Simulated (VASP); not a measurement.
# K2Re2PbF8 at 2 levels of theory: results, times and hardware

The system is a crystal of composition K2Re2PbF8. A run at the r²SCAN level (13 atoms, 5×5×5 k mesh) needed 40 min in VASP, with 1 MPI rank on an AMD EPYC (Zen 5).

Cell: 13 atoms, space group R-3m, edges of 5.580, 5.580 and 7.697 Å, angles of 68.7°, 111.3° and 120°, 14.50 Å³ per atom. Single point with forces, stress and fields on a grid, run with VASP 6.6.1. Settings: plane waves to 770 eV with PAW (F, K_sv, Pb_d, Re_sv_GW); a 5×5×5 k mesh; no spin polarisation. r²SCAN took 40 min with 1 MPI rank on an AMD EPYC (Zen 5). Result: gap 0.01 eV, pressure 4.6 GPa, largest force 0.130 eV/Å.

The time of r²SCAN includes a first step with PBE, which took 9.0 min.

Another cell: 13 atoms, space group R-3m, edges of 5.608, 5.608 and 7.735 Å, angles of 68.7°, 111.3° and 120°, 14.72 Å³ per atom. Single point with forces, stress and fields on a grid, run with VASP 6.6.1. Settings: plane waves to 600 eV with PAW (F, K_sv, Pb_d, Re); a 7×7×5 k mesh; no spin polarisation; symmetry off. LDA took 58 min with 1 MPI rank on an Intel Xeon. Result: no gap, pressure 84.0 GPa, largest force 23.143 eV/Å.

The forces show that the atoms are well away from equilibrium.

Each step of the r²SCAN run was launched with `mpirun -np 1 vasp_std > vasp.out`.

Each time is the wall time of a single run on a shared host, where other jobs can slow it. Gaps are read on the k mesh, which can miss the band edges. Results belong to these settings; their convergence is not shown here.
